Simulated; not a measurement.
# How long does CCSD(T) take for BSiH5S?

BSiH5S has 8 atoms, and is taken here with a charge of +1 and with spin multiplicity 2. A run at the CCSD(T)/def2-TZVPP level (185 basis functions) took 8.2 min, on 2 threads of an Arm Neoverse V1.

Neighbour distances: Si–S 2.16 Å, B–S 1.77 Å, Si–H 1.48 Å, B–H 1.19 Å. Single points, run with an electronic-structure code. Settings: unrestricted. Each one ran with 2 threads of an Arm Neoverse V1.

| Method | Basis | Energy (hartree) | Correlation energy (hartree) | Wall time | Notes |
| --- | --- | --- | --- | --- | --- |
| PBE-D4 | def2-TZVPP (185 functions) | −714.84553 | – | 18 s |  |
| r²SCAN-D4 | def2-TZVPP (185 functions) | −715.14169 | – | 26 s |  |
| B3LYP-D4 | def2-TZVPP (185 functions) | −715.27254 | – | 12 s |  |
| PBE0-D4 | def2-TZVPP (185 functions) | −714.91501 | – | 10 s |  |
| ωB97M-V | def2-TZVPP (185 functions) | −715.13905 | – | 41 s |  |
| B2PLYP | def2-TZVPP (185 functions) | −714.93313 | – | 11 s | 11 frozen orbitals |
| MP2 | def2-QZVPP (347 functions) | −714.19283 | −0.38912 | 34 s | 11 frozen orbitals |
| CCSD(T) | def2-TZVPP (185 functions) | −714.21664 | −0.43482 | 8.2 min | 11 frozen orbitals |

No ratio to PBE-D4/def2-TZVPP is drawn for the higher levels, because of different settings or searches for a lower state.

The CCSD(T)/def2-TZVPP run was launched with `dft run in.yaml --threads 2 --pin off --events-out ev --progress --plain --max-ram 4352MiB`.

Each time is the wall time of a single run on a host shared with other jobs, which makes it rough. The times of the program are those of a development build of December 2026. Unless noted, its times include a search for a lower state from other starts. The results hold for the settings shown, and need not be converged.
